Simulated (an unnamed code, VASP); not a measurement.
# What r²SCAN cost for AuGeAs

The system is a crystal of composition AuGeAs. A relaxation of cell and atoms at the r²SCAN+rVV10 level (6 atoms, 6×6×4 k mesh) took 1.8 min in the unnamed code, on 2 threads of an Arm Neoverse V2.

Starting cell: 6 atoms, space group P4/nmm, edges of 3.893, 3.893 and 7.411 Å, angles of 90°, 18.72 Å³ per atom. Relaxation of cell and atoms, run with the unnamed code. Settings: plane waves to 500 eV with PAW; a 6×6×4 k mesh; no spin polarisation. r²SCAN+rVV10 took 1.8 min on 2 threads of an Arm Neoverse V2. Result: relaxed volume 18.98 Å³/atom, no gap.

Starting cell: 6 atoms, space group P4/nmm, edges of 4.285, 4.285 and 7.119 Å, angles of 90°, 21.78 Å³ per atom. Relaxation of cell and atoms, run with VASP 6.6.1. Settings: plane waves to 500 eV with PAW (As, Au, Ge_d); a 6×6×4 k mesh; no spin polarisation; PBEsol. Result: relaxed volume 19.01 Å³/atom, no gap.

The r²SCAN+rVV10 run was launched with `dft run input.yaml --threads 2 --pin off --max-ram 2211MiB --backend cpu --events-out ev --progress --plain --runs-dir out`.

Times are wall-clock times, each measured once on a shared host, where other jobs can slow it. The times of the unnamed code are those of a development build of December 2026. The results hold for the settings shown, and need not be converged.
